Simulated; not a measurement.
# Timings for Co2NiS4: PBE and r²SCAN

The system is a crystal of composition Co2NiS4. A relaxation of cell and atoms at the r²SCAN level (14 atoms, 6×6×6 k mesh) needed 2.5 min, on 1 thread of an Arm Neoverse V2.

Starting cell: 14 atoms, space group Fd-3m, edges of 6.570 Å, angles of 60°, 14.32 Å³ per atom. Relaxations of cell and atoms, computed with an electronic-structure code. Settings: no spin polarisation.
- PBE (plane waves to 420 eV with PAW; 8×8×8 mesh): 42 s on 4 threads of an Arm Neoverse V2; relaxed volume 14.56 Å³/atom, no gap
- r²SCAN (plane waves to 500 eV with PAW; 6×6×6 mesh): 2.5 min on 1 thread of an Arm Neoverse V2; relaxed volume 14.36 Å³/atom, no gap

No cost ratio is given, since the runs differ in hardware and settings.

The r²SCAN run was launched with `dft run input.yaml --threads 1 --pin off --max-ram 2560MiB --backend cpu --events-out ev --progress --plain --runs-dir out`.

Times are wall-clock times, each measured once on a shared host, where other jobs can slow it. The program was a development build of December 2026, and later builds may differ in speed. Results belong to these settings; their convergence is not shown here.
